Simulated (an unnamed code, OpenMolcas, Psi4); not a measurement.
# What PBE and CCSD cost for Si5H12

Si5H12 (SMILES [SiH3][Si]([SiH3])([SiH3])[SiH3]) has 17 atoms, and is taken here as neutral and with spin multiplicity 3, which need not be its ground state. A run at the CCSD/6-31G* level (114 basis functions) finished in 14 min in Psi4, on 1 thread of an AMD EPYC 7571.

Neighbour distances: Si–Si 2.34 Å, Si–H 1.49 Å. Single points, run with Psi4 1.11. Settings: 6-31G* (114 functions); unrestricted.

| Method | Energy (hartree) | Correlation energy (hartree) | Dipole (D) | Wall time | Hardware | Notes |
| --- | --- | --- | --- | --- | --- | --- |
| PBE | −1453.57652 | – | 0.35 | 3.1 min | 1 thread, Intel Xeon 6975P-C (Granite Rapids) | also forces |
| MP2 | −1451.70425 | −0.40176 | – | 4.6 min | 1 thread, Intel Xeon Platinum 8259CL (Cascade Lake) | 25 frozen orbitals |
| CCSD | −1451.80092 | −0.49843 | – | 14 min | 1 thread, AMD EPYC 7571 | 25 frozen orbitals |

No ratio to PBE is drawn for MP2 or CCSD, since the runs differ in hardware and settings. MP2 gives 81 % of the correlation energy of CCSD.

Another geometry was used too. Neighbour distances: Si–Si 2.35 Å, Si–H 1.51 Å. Single points, computed with the unnamed code. Settings: def2-TZVP (257 functions); unrestricted; no search from other starts. Hardware for each run: 2 threads of an AMD EPYC 7R13 (Zen 3).

| Method | Energy (hartree) | Notes |
| --- | --- | --- |
| PBE-D4 | −1453.75723 | started from an earlier run |
| r²SCAN-D4 | −1454.37286 | started from an earlier run |
| PBE0-D4 | −1453.90112 |  |

No ratio to PBE-D4 is drawn for r²SCAN-D4 or PBE0-D4, because of different settings or a start from an earlier run.

Neighbour distances: Si–Si 2.34 Å, Si–H 1.49 Å. Single points, run with OpenMolcas 26.06. Settings: 6-31G* (114 functions); unrestricted. Each run used 1 thread of an Intel Xeon 6975P-C (Granite Rapids).

| Method | Energy (hartree) | Dipole (D) |
| --- | --- | --- |
| revPBE | −1454.05265 | 0.26 |
| TPSS | −1454.49594 | 0.08 |
| HF | −1451.30250 | 1.01 |

The CCSD/6-31G* run was launched with `python job.py`.

Times are wall-clock times, each measured once on a shared host, where other jobs can slow it. The results hold for the settings shown, and need not be converged.
